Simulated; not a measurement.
# C2H5NOSi: results and run times by method

C2H5NOSi (SMILES [SiH3]OC1=NC1) has 10 atoms, and is taken here as neutral and with spin multiplicity 1. A run at the ωB97M-V/cc-pVQZ level (429 basis functions) finished in 19 s, on 4 threads of an Arm Neoverse V2. Every run below took under a minute.

Neighbour distances include: Si–O 1.66 Å, C–O 1.29 Å, C–N 1.25 to 1.52 Å, C–C 1.45 Å. Single points, run with an electronic-structure code. Each run used 2 threads of an Intel Xeon at 2.7 GHz.

| Method | Basis | Energy (hartree) | Wall time | Notes |
| --- | --- | --- | --- | --- |
| r²SCAN-D4 | def2-SVP (99 functions) | −498.23721 | 1.4 s | no search from other starts |
| HF | STO-3G (34 functions) | −490.82773 | 0.26 s |  |

No ratio is drawn from the two times, since the runs differ in settings.

Neighbour distances include: Si–O 1.66 Å, C–O 1.29 Å, C–N 1.25 to 1.52 Å, C–C 1.45 Å. Single point with forces, computed with an electronic-structure code. Settings: cc-pVQZ (429 functions). ωB97M-V took 19 s on 4 threads of an Arm Neoverse V2. Result: energy −498.64609 hartree, HOMO–LUMO gap 10.95 eV, dipole 2.47 D.

The ωB97M-V/cc-pVQZ run was launched with `dft run input.yaml --threads 4 --pin off --max-ram 10800MiB --backend cpu --events-out ev --progress --plain --runs-dir out`.

Times are wall-clock times, each measured once on a host shared with other jobs, which makes it rough. The program was a development build of December 2026, and later builds may differ in speed. Unless noted, its times include a search for a lower state from other starts. The results hold for the settings shown, and need not be converged.
